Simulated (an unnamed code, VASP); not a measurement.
# What PBE and PBE0 cost for MgMo16S36

The system is a supercell of composition MgMo16S36 with a charge of −4 per cell. A run at the PBE0 level (53 atoms, 1×1×1 k mesh) finished in 13 min in VASP, on one NVIDIA H100 GPU and 4 MPI ranks on an AMD EPYC 7R13 (Zen 3).

Cell: 53 atoms, edges of 9.367, 9.367 and 12.083 Å, angles of 90°, 90° and 120°, 17.32 Å³ per atom. Single points with forces, stress and fields on a grid, computed with VASP 6.6.1. Settings: plane waves to 520 eV with PAW (Mg, Mo_sv, S); a 1×1×1 k mesh; no spin polarisation.
- PBE: 10 min with 1 MPI rank on an AMD EPYC (Zen 5); largest force 0.043 eV/Å
- PBE0 (PRECFOCK = Fast): 13 min on one NVIDIA H100 GPU and 4 MPI ranks on an AMD EPYC 7R13 (Zen 3); largest force 0.590 eV/Å

No cost ratio is given, since the runs differ in hardware and settings. The time of PBE0 includes a first step with PBE, which took 3.8 min. A busy host probably lengthened the run of PBE0.

Cell: 53 atoms, edges of 9.367, 9.367 and 12.083 Å, angles of 90°, 90° and 120°, 17.32 Å³ per atom. Its atoms' positions may differ from those above. Single points with forces, computed with the unnamed code. Settings: no spin polarisation. Each run used one NVIDIA H100 GPU and 2 threads of an AMD EPYC 7R13 (Zen 3).
- PBE (plane waves to 420 eV with PAW (an earlier set); 2×2×2 shifted mesh): gap 0.10 eV, largest force 0.518 eV/Å
- r²SCAN (plane waves to 500 eV with PAW (an earlier set); 1×1×1 shifted mesh): gap 0.47 eV, largest force 0.269 eV/Å

Each step of the PBE0 run was launched with `mpirun -np 4 vasp_gam > vasp.out`.

Each time is the wall time of a single run on a shared host, where other jobs can slow it. Other jobs may have used the GPU too. The unnamed code was a development build of December 2026. Gaps lie between the cell's highest filled and lowest empty level on the k mesh. The 1×1×1 mesh is coarse, and a denser one would cost more. The results hold for the settings shown, and need not be converged.
